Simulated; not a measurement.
# C2H2OSn at 2 levels of theory: results, times and hardware

C2H2OSn (SMILES [CH]=[C]=[Sn+][OH]) has 6 atoms, and is taken here with a charge of +1 and with spin multiplicity 2. A run at the r²SCAN-D4/def2-SVP level (78 basis functions) took 6.3 s, on 1 thread of an Arm Neoverse V1. Every run below took under a minute.

Neighbour distances include: Sn–O 2.04 Å, Sn–C 2.47 Å, C–C 1.20 Å, O–H 0.96 Å. Single points, computed with an electronic-structure code. Settings: unrestricted. Each one ran with 1 thread of an Arm Neoverse V1.

| Method | Basis | Energy (hartree) | Wall time | Notes |
| --- | --- | --- | --- | --- |
| r²SCAN-D4 | def2-SVP (78 functions) | −366.37068 | 6.3 s | no search from other starts; core potential |
| HF | STO-3G (44 functions) | −6112.71405 | 17 s |  |

No ratio is drawn from the two times, since the runs differ in settings. ⟨S²⟩ of the unrestricted determinant reaches 2.02, against 0.75 for a pure spin state.

The r²SCAN-D4/def2-SVP run was launched with `dft run input.yaml --threads 1 --pin off --max-ram 2610MiB --events-out events.jsonl --progress --plain --runs-dir runs`.

Each time is the wall time of a single run on a shared host, where other jobs can slow it. The program was a development build of December 2026, and later builds may differ in speed. Unless noted, its times include a search for a lower state from other starts. Results belong to these settings; their convergence is not shown here.
